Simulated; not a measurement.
# The cost of calculations on GeHSeCl3

GeHSeCl3 has 6 atoms, and is taken here with a charge of +1 and with spin multiplicity 2. A run at the ωB97X/cc-pVTZ-DK level (202 basis functions) took 12 s, on 4 threads of an Arm Neoverse V2. Every run below took under five minutes.

Neighbour distances: Ge–Se 2.32 Å, Ge–Cl 2.13 Å, Se–H 1.47 Å. Single points, computed with an electronic-structure code. Settings: density fitting. Each run used 4 threads of an Arm Neoverse V2.

| Method | Basis | Energy (hartree) | Wall time | Notes |
| --- | --- | --- | --- | --- |
| wPBEh | def2-TZVPD (258 functions) | −5858.64117 | 81 s | restricted open-shell |
| ωB97X | cc-pVTZ-DK (202 functions) | −5914.16002 | 12 s | unrestricted; no search from other starts; also forces |

No cost ratio is given, since the runs differ in settings.

The ωB97X/cc-pVTZ-DK run was launched with `dft run in.yaml --threads 4 --pin off --events-out ev --progress --plain --max-ram 10444MiB`.

Each time is the wall time of a single run on a host shared with other jobs, which makes it rough. The program was a development build of December 2026, and later builds may differ in speed. Unless noted, its times include a search for a lower state from other starts. Results belong to these settings; their convergence is not shown here.
